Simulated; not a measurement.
# The cost of calculations on C4H6OS

C4H6OS (SMILES CC(=O)C=CS) has 12 atoms, and is taken here as neutral and with spin multiplicity 1. A run at the CCSD(T)/def2-SVP level (118 basis functions) needed 24 s, on 2 threads of an Arm Neoverse V1. Every run below took under a minute.

Neighbour distances include: C–S 1.74 Å, C–O 1.23 Å, C–C 1.36 to 1.52 Å, S–H 1.37 Å. Single points, run with an electronic-structure code. Each one ran with 2 threads of an Arm Neoverse V1.

| Method | Basis | Energy (hartree) | Correlation energy (hartree) | HOMO–LUMO gap (eV) | Dipole (D) | Wall time | Notes |
| --- | --- | --- | --- | --- | --- | --- | --- |
| PBE0 | def2-SVPD (178 functions) | −628.75474 | – | 5.05 | 2.78 | 8.4 s | also forces |
| MP2 | def2-TZVPP (281 functions) | −628.49765 | −1.06077 | – | – | 14 s | 10 frozen orbitals |
| CCSD(T) | def2-SVP (118 functions) | −627.97273 | −0.93668 | – | – | 24 s | 10 frozen orbitals |

No ratio to PBE0/def2-SVPD is drawn for MP2/def2-TZVPP or CCSD(T)/def2-SVP, since the runs differ in settings.

Another geometry was used too. Neighbour distances include: C–S 1.74 Å, C–O 1.21 Å, C–C 1.34 to 1.51 Å, S–H 1.33 Å. Single point, computed with an electronic-structure code. Settings: def2-SVP (118 functions); no search from other starts. r²SCAN-D4 took 2.9 s on 2 threads of an Arm Neoverse V1. Result: energy −628.97780 hartree, HOMO–LUMO gap 3.53 eV.

The CCSD(T)/def2-SVP run was launched with `dft run input.yaml --threads 2 --pin off --max-ram 5220MiB --events-out events.jsonl --progress --plain --runs-dir runs`.

Times are wall-clock times, each measured once on a shared host, where other jobs can slow it. The program was a development build of December 2026, and later builds may differ in speed. Unless noted, its times include a search for a lower state from other starts. Results belong to these settings; their convergence is not shown here.
